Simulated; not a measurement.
# How long does PBE0 take for Al3As4?

Al3As4 has 7 atoms, and is taken here with a charge of −1 and with spin multiplicity 3, which need not be its ground state. A run at the PBE0-D4/def2-TZVP level (303 basis functions) finished in 47 s, on 4 threads of an Arm Neoverse V1.

Neighbour distances: As–As 2.53 Å, Al–As 2.42 to 2.89 Å, Al–Al 2.69 to 2.80 Å. Single points, run with an electronic-structure code. Settings: def2-TZVP (303 functions); unrestricted; no search from other starts. Each run used 4 threads of an Arm Neoverse V1.

| Method | Energy (hartree) | Wall time | Notes |
| --- | --- | --- | --- |
| PBE-D4 | −9669.36687 | 19 s | started from an earlier run |
| PBE0-D4 | −9669.67783 | 47 s |  |

No ratio is drawn from the two times, since the runs differ in settings. The highest filled level lies above zero in at least one run, where the extra charge is then held only by the finite basis.

The PBE0-D4 run was launched with `dft run in.yaml --threads 4 --pin off --events-out ev --progress --plain --max-ram 6963MiB`.

Times are wall-clock times, each measured once on a shared host, where other jobs can slow it. The times of the program are those of a development build of December 2026. The results hold for the settings shown, and need not be converged.
